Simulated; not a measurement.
# AlBNH: results and run times by method

AlBNH has 4 atoms, and is taken here as neutral and with spin multiplicity 1. A run at the CCSDT(Q)/cc-pVDZ level (51 basis functions) took 16 s, on 1 thread of an Arm Neoverse V2.

Neighbour distances: Al–N 1.66 Å, Al–B 2.04 Å, N–H 1.01 Å. Single points, run with an electronic-structure code. Each run used 1 thread of an Arm Neoverse V2.

| Method | Basis | Energy (hartree) | Correlation energy (hartree) | Dipole (D) | Wall time | Notes |
| --- | --- | --- | --- | --- | --- | --- |
| PBE | cc-pVDZ (51 functions) | −322.18516 | – | – | 12 s | unrestricted |
| r²SCAN | cc-pVDZ (51 functions) | −322.35143 | – | 1.31 | 34 s | unrestricted; also forces |
| HF | cc-pVDZ (51 functions) | −321.44330 | – | – | 4.9 s | unrestricted |
| B3LYP | cc-pVDZ (51 functions) | −322.44593 | – | – | 8.0 s | unrestricted |
| CAM-B3LYP | cc-pVDZ (51 functions) | −322.37242 | – | – | 8.5 s | unrestricted |
| r²SCAN0 | cc-pVDZ (51 functions) | −322.33024 | – | – | 22 s | unrestricted |
| B2PLYP | cc-pVDZ (51 functions) | −322.22210 | – | – | 16 s | 7 frozen orbitals; unrestricted |
| MP2 | 6-31G* (51 functions) | −321.66148 | −0.24256 | – | 7.5 s | no frozen orbitals; unrestricted; also forces |
| RPA@PBE | cc-pVDZ (51 functions) | −321.89406 | −0.50280 | – | 14 s | 7 frozen orbitals; unrestricted |
| CCSD(T) | cc-pVDZ (51 functions) | −321.75465 | −0.34256 | – | 3.0 s | 7 frozen orbitals; also forces |
| CCSDT(Q) | cc-pVDZ (51 functions) | −321.76093 | −0.34883 | – | 16 s | 7 frozen orbitals |

No ratio to PBE/cc-pVDZ is drawn for the higher levels, because of different settings or searches for a lower state. ⟨S²⟩ of the unrestricted determinant reaches 1.52, against 0.00 for a pure spin state. CCSDT(Q)/cc-pVDZ lies 6.28 millihartree below CCSD(T)/cc-pVDZ. The T1 diagnostic reaches 0.060, so coupled cluster is less dependable here than usual.

The CCSDT(Q)/cc-pVDZ run was launched with `dft run in.yaml --threads 1 --pin off --events-out ev --progress --plain --max-ram 2393MiB`.

Times are wall-clock times, each measured once on a shared host, where other jobs can slow it. The program was a development build of December 2026, and later builds may differ in speed. Unless noted, its times include a search for a lower state from other starts. The results hold for the settings shown, and need not be converged.
